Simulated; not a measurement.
# What PBE and r²SCAN cost for VTl2F6

The system is a crystal of composition VTl2F6. A relaxation of cell and atoms at the r²SCAN level (9 atoms, 8×8×8 k mesh) needed 4.4 min, on 1 thread of an Arm Neoverse V2. Every run below took under ten minutes.

Starting cell: 9 atoms, space group Fm-3m, edges of 6.004 Å, angles of 60°, 17.01 Å³ per atom. Relaxations of cell and atoms, run with an electronic-structure code. Further output: populations. Settings: an 8×8×8 k mesh; spin-polarised.

| Method | Basis | Relaxed volume (Å³/atom) | Gap (eV) | Net moment (μB) | Wall time | Hardware |
| --- | --- | --- | --- | --- | --- | --- |
| PBE | PAW, 420 eV | 18.76 | none | 1.00 | 5.5 min | 1 thread, Arm Neoverse V1 |
| r²SCAN | PAW, 500 eV | 17.15 | none | 1.00 | 4.4 min | 1 thread, Arm Neoverse V2 |

No cost ratio is given, since the runs differ in hardware and settings.

The r²SCAN run was launched with `dft run input.yaml --threads 1 --pin off --max-ram 2560MiB --backend cpu --events-out ev --progress --plain --runs-dir out`.

Times are wall-clock times, each measured once on a shared host, where other jobs can slow it. The times of the program are those of a development build of December 2026. With spin, its times can include a search for a lower state. Some runs may not have reached the lowest state. Results belong to these settings; their convergence is not shown here.
